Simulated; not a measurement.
# Timings for GaGeCl: PBE, CCSDT(Q) and more

GaGeCl has 3 atoms, and is taken here with a charge of +1 and with spin multiplicity 2. A run at the CCSDT(Q)/cc-pVDZ level (72 basis functions) needed 48 s, on 1 thread of an Intel Xeon Platinum 8581C (Emerald Rapids). Every run below took under a minute.

Neighbour distances: Ga–Ge 2.74 Å, Ge–Cl 2.28 Å, Ga–Cl 2.62 Å. Single points, computed with an electronic-structure code. Hardware for each run: 1 thread of an Intel Xeon Platinum 8581C (Emerald Rapids).

| Method | Basis | Energy (hartree) | Correlation energy (hartree) | Wall time | Notes |
| --- | --- | --- | --- | --- | --- |
| PBE | cc-pVDZ (72 functions) | −4460.98063 | – | 3.5 s | unrestricted |
| r²SCAN | cc-pVDZ (72 functions) | −4461.70390 | – | 8.5 s | unrestricted |
| HF | cc-pVDZ (72 functions) | −4457.85358 | – | 4.5 s | unrestricted |
| B3LYP | cc-pVDZ (72 functions) | −4461.88055 | – | 3.3 s | unrestricted |
| PBE0 | cc-pVDZ (72 functions) | −4461.10062 | – | 3.2 s | unrestricted |
| ωB97M-V | cc-pVDZ (72 functions) | −4461.53441 | – | 12 s | unrestricted |
| B2PLYP | cc-pVDZ (72 functions) | −4460.79277 | – | 4.5 s | 33 frozen orbitals; unrestricted |
| RPA@PBE | cc-pVDZ (72 functions) | −4458.21974 | −0.41198 | 6.0 s | 33 frozen orbitals; unrestricted |
| SC-NEVPT2(3,6) | STO-3G (45 functions) | −4407.20319 | – | 3.5 s | frozen core; restricted open-shell; no search from other starts; also forces |
| CCSD(T) | cc-pVDZ (72 functions) | −4458.12249 | −0.26891 | 22 s | 33 frozen orbitals; unrestricted |
| CCSDT(Q) | cc-pVDZ (72 functions) | −4458.12446 | −0.27087 | 48 s | 33 frozen orbitals; unrestricted |

No ratio to PBE/cc-pVDZ is drawn for the higher levels, because of different settings or searches for a lower state. CCSDT(Q)/cc-pVDZ lies 1.97 millihartree below CCSD(T)/cc-pVDZ.

The CCSDT(Q)/cc-pVDZ run was launched with `dft run in.yaml --threads 1 --pin off --events-out ev --progress --plain --max-ram 2393MiB`.

Each time is the wall time of a single run on a host shared with other jobs, which makes it rough. The program was a development build of December 2026, and later builds may differ in speed. Unless noted, its times include a search for a lower state from other starts. Results belong to these settings; their convergence is not shown here.
